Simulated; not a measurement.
What PBE and r²SCAN cost for FeIr

The system is a crystal of composition FeIr. A relaxation of cell and atoms at the r²SCAN level (2 atoms, 6×6×6 k mesh) needed 2.2 min, on 1 thread of a virtual AMD Turin (Zen 5). Every run below took under five minutes.

Starting cell: 2 atoms, space group P4/mmm, edges of 2.769, 2.769 and 3.629 Å, angles of 90°, 13.91 Å³ per atom. Relaxations of cell and atoms, computed with an electronic-structure code. Further output: populations. Settings: a 6×6×6 k mesh; spin-polarised.

Method  Basis        Relaxed volume (Å³/atom)  Gap (eV)  Net moment (μB)  Wall time  Hardware
PBE     PAW, 420 eV  13.00                     none      2.18             11 s       1 thread, Intel Xeon 6975P-C (Granite Rapids)
r²SCAN  PAW, 500 eV  13.64                     none      4.44             2.2 min    1 thread, virtual AMD Turin (Zen 5)

No cost ratio is given, since the runs differ in hardware and settings.

The r²SCAN run was launched with:
    dft run input.yaml --threads 1 --pin off --max-ram 3072MiB --backend cpu --events-out ev --progress --plain --runs-dir out

Times are wall-clock times, each measured once on a host shared with other jobs, which makes it rough. The program was a development build of December 2026, and later builds may differ in speed. Some runs may not have reached the lowest state. Results belong to these settings; their convergence is not shown here.
